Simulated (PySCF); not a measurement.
B2H3SOCl: results and run times by method

The system is B2H3SOCl in a periodic box. A run at the G₀W₀@PBE0 level (8 atoms, 1×1×1 k mesh) needed 31 s in PySCF, on 2 threads of an Intel Xeon at 2.7 GHz, building on an earlier run.

Cell: 8 atoms, edges of 13.000, 10.000 and 15.000 Å, angles of 90°. Single points, run with PySCF 2.14.0. Settings: Gaussian basis def2-svp (all-electron); a 1×1×1 k mesh; no spin polarisation; integrals read from an earlier run. Each one ran with 2 threads of an Intel Xeon at 2.7 GHz.

Method     Gap (eV)  Correlation energy (eV/atom)  Wall time  Notes
RPA@PBE    –         −3.363                        42 s       13 frozen bands; time includes a second solve with a finite-size correction
G₀W₀@PBE0  10.42     –                             31 s       13 frozen bands

No cost ratio is given, because of a start from an earlier run. The 10.42 eV of G₀W₀@PBE0 is a quasiparticle gap; its starting point has 6.89 eV.

The G₀W₀@PBE0 run was launched with:
    OMP_NUM_THREADS=2 python -u run.py > log

Each time is the wall time of a single run on a host shared with other jobs, which makes it rough. Gaps lie between the cell's highest filled and lowest empty level on the k mesh. Results belong to these settings; their convergence is not shown here.
